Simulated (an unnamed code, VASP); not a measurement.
# Mo18: results and run times by method

The system is a slab of composition Mo18. A run at the r²SCAN level (18 atoms, 8×8×1 k mesh) needed 12 s in the unnamed code, on one NVIDIA H100 GPU and 2 threads of an AMD EPYC 7R13 (Zen 3).

Cell: 18 atoms, edges of 5.514, 8.423 and 24.476 Å, angles of 90°, 90° and 109.1°. Single point with forces, computed with the unnamed code. Settings: plane waves to 500 eV with PAW (an earlier set); an 8×8×1 k mesh; no spin polarisation. r²SCAN took 12 s on one NVIDIA H100 GPU and 2 threads of an AMD EPYC 7R13 (Zen 3). Result: no gap, largest force 0.805 eV/Å.

The forces show that the atoms are well away from equilibrium.

Another structure of this composition: 18 atoms, edges of 5.423, 8.283 and 24.448 Å, angles of 90°, 90° and 109.1°. Single point with forces and stress, computed with VASP 6.6.1. Settings: plane waves to 400 eV with PAW (Mo_sv); an 8×8×1 k mesh; no spin polarisation; PBEsol-D4. Result: no gap, largest force 0.734 eV/Å.

The forces show that the atoms are well away from equilibrium.

Each time is the wall time of a single run on a shared host, where other jobs can slow it. Other jobs may have used the GPU too. The unnamed code was a development build of December 2026, and later builds may differ in speed. Results belong to these settings; their convergence is not shown here.
